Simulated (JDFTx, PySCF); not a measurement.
How long does G₀W₀@PBE0 take for GeF2?

The system is GeF2 in a periodic box. A run at the G₀W₀@PBE0 level (3 atoms, 1×1×1 k mesh) finished in 35 s in PySCF, on 2 threads of an Intel Xeon at 2.7 GHz, building on an earlier run.

Cell: 3 atoms, edges of 11.000, 12.000 and 10.000 Å, angles of 90°. Single points, computed with PySCF 2.14.0. Settings: Gaussian basis pob-tzvp-rev2 (all-electron); a 1×1×1 k mesh; no spin polarisation; integrals read from an earlier run. Each run used 2 threads of an Intel Xeon at 2.7 GHz.

Method     Gap (eV)  Correlation energy (eV/atom)  Wall time  Notes
RPA@PBE    –         −8.859                        37 s       11 frozen bands; time includes a second solve with a finite-size correction
G₀W₀@PBE0  11.53     –                             35 s       11 frozen bands

No ratio is drawn from the two times, because of a start from an earlier run. The 11.53 eV of G₀W₀@PBE0 is a quasiparticle gap; its starting point has 6.56 eV.

The cell is the same as above. Single point with forces, run with JDFTx 1.7.0 (patched build). Settings: plane waves to 1143 eV with PseudoDojo-SR-LDA-0.4.1-standard with smoothed tails; a 1×1×1 k mesh; no spin polarisation. LDA result: largest force 0.187 eV/Å.

The G₀W₀@PBE0 run was launched with:
    OMP_NUM_THREADS=2 python -u run.py > log

Times are wall-clock times, each measured once on a host shared with other jobs, which makes it rough. Gaps lie between the cell's highest filled and lowest empty level on the k mesh. The results hold for the settings shown, and need not be converged.
